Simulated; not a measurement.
# The cost of calculations on BaPtGe3

The system is a crystal of composition BaPtGe3. A relaxation of cell and atoms at the r²SCAN level (5 atoms, 8×8×8 k mesh) needed 52 s, on 2 threads of an AMD EPYC 9R45 (Zen 5). Every run below took under ten minutes.

Starting cell: 5 atoms, space group I4mm, edges of 6.050 Å, angles of 135.7°, 135.7° and 64.5°, 21.31 Å³ per atom. Relaxations of cell and atoms, computed with an electronic-structure code. Settings: no spin polarisation.

| Method | Basis | k mesh | Relaxed volume (Å³/atom) | Gap (eV) | Wall time | Hardware |
| --- | --- | --- | --- | --- | --- | --- |
| PBE | PAW (an earlier set), 420 eV | 8×8×8 | 22.16 | none | 26 s | 2 threads, AMD EPYC 9R45 (Zen 5) |
| PBEsol | PAW (an earlier set), 420 eV | 8×8×8 | 21.10 | none | 21 s | 2 threads, AMD EPYC 9R45 (Zen 5) |
| r²SCAN | PAW (an earlier set), 500 eV | 8×8×8 | 21.66 | none | 52 s | 2 threads, AMD EPYC 9R45 (Zen 5) |
| r²SCAN | PAW, 500 eV | 12×12×12 | 21.67 | none | 8.3 min | 1 thread, Intel Xeon Platinum 8488C (Sapphire Rapids) |

No ratio to PBE is drawn for r²SCAN (8×8×8 mesh) or r²SCAN (12×12×12 mesh), since the runs differ in hardware or settings.

The r²SCAN (8×8×8 mesh) run was launched with `dft run input.yaml --threads 2 --pin off --max-ram 5632MiB --backend cpu --events-out ev --progress --plain --runs-dir out`.

Each time is the wall time of a single run on a host shared with other jobs, which makes it rough. The program was a development build of December 2026, and later builds may differ in speed. The results hold for the settings shown, and need not be converged.
